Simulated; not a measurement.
How long does PBE0 take for C5O5Ru?

C5O5Ru has 11 atoms, and is taken here with a charge of −1 and with spin multiplicity 2. A run at the PBE0-D4/def2-SVP level (171 basis functions) took 65 s, on 4 threads of an Arm Neoverse V1. Every run below took under five minutes.

Neighbour distances: Ru–C 1.94 to 1.95 Å, C–O 1.15 to 1.16 Å. Single points, computed with an electronic-structure code. Settings: def2-SVP (171 functions); unrestricted; no search from other starts; core potential. Each run used 4 threads of an Arm Neoverse V1.

Method     Energy (hartree)  Wall time  Notes
PBE-D4     −660.72168        26 s       started from an earlier run
r²SCAN-D4  −661.01881        57 s       started from an earlier run
PBE0-D4    −660.60891        65 s

No ratio to PBE-D4 is drawn for r²SCAN-D4 or PBE0-D4, because of different settings or a start from an earlier run. The highest filled level lies above zero in at least one run, where the extra charge is then held only by the finite basis.

The PBE0-D4 run was launched with:
    dft run in.yaml --threads 4 --pin off --events-out ev --progress --plain --max-ram 4787MiB

Times are wall-clock times, each measured once on a host shared with other jobs, which makes it rough. The program was a development build of December 2026, and later builds may differ in speed. The results hold for the settings shown, and need not be converged.
